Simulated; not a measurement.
# RbBeH3: results and run times by method

The system is a crystal of composition RbBeH3. A run at the r²SCAN level (20 atoms, 4×5×3 k mesh) took 60 s, on 1 thread of an Arm Neoverse V2. Every run below took under five minutes.

Cell: 20 atoms, space group P2_1/c, edges of 7.353, 5.893 and 9.403 Å, angles of 90°, 106.2° and 90°, 19.57 Å³ per atom. Single points with forces and stress, computed with an electronic-structure code. Settings: no spin polarisation. Each run used 1 thread of an Arm Neoverse V2.

| Method | Basis | k mesh | Gap (eV) | Pressure (GPa) | Largest force (eV/Å) | Wall time | Notes |
| --- | --- | --- | --- | --- | --- | --- | --- |
| PBE | PAW, 420 eV | 4×4×2 | 3.37 | 0.1 | 0.065 | 17 s |  |
| r²SCAN | PAW, 500 eV | 4×5×3 | 3.76 | −0.2 | 0.065 | 60 s | also populations and field gradients |

No cost ratio is given, since the runs differ in settings.

The r²SCAN run was launched with `dft run input.yaml --threads 1 --pin off --max-ram 2560MiB --backend cpu --events-out ev --progress --plain --runs-dir out`.

Times are wall-clock times, each measured once on a shared host, where other jobs can slow it. The times of the program are those of a development build of December 2026. Gaps are read on the k mesh, which can miss the band edges. Results belong to these settings; their convergence is not shown here.
